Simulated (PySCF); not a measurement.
# How long does PBE0 take for C4H12GeO?

C4H12GeO (SMILES COC[CH](C)[GeH3]) has 18 atoms, and is taken here as neutral and with spin multiplicity 1. An NMR calculation at the PBE0/pcSseg-1 level (186 basis functions) needed 23 s in PySCF, on 1 thread of an Arm Neoverse V2. Every run below took under a minute.

Neighbour distances include: Ge–C 1.98 Å, C–O 1.39 to 1.40 Å, C–C 1.52 to 1.53 Å, Ge–H 1.54 to 1.55 Å. NMR calculations, computed with PySCF 2.14.0 (with in-house routines). Settings: pcSseg-1 (186 functions); density fitting. Hardware for each run: 1 thread of an Arm Neoverse V2.

| Method | Mean C shielding (ppm) | Mean H shielding (ppm) | HOMO–LUMO gap (eV) | Wall time | Notes |
| --- | --- | --- | --- | --- | --- |
| PBE0 | 139.6 | 28.57 | 8.61 | 23 s | also field gradients |
| ωB97X-D | 140.2 | 28.71 | 12.29 | 31 s |  |

No ratio is drawn from the two times, since the runs differ in settings.

Each time is the wall time of a single run on a shared host, where other jobs can slow it. Results belong to these settings; their convergence is not shown here.
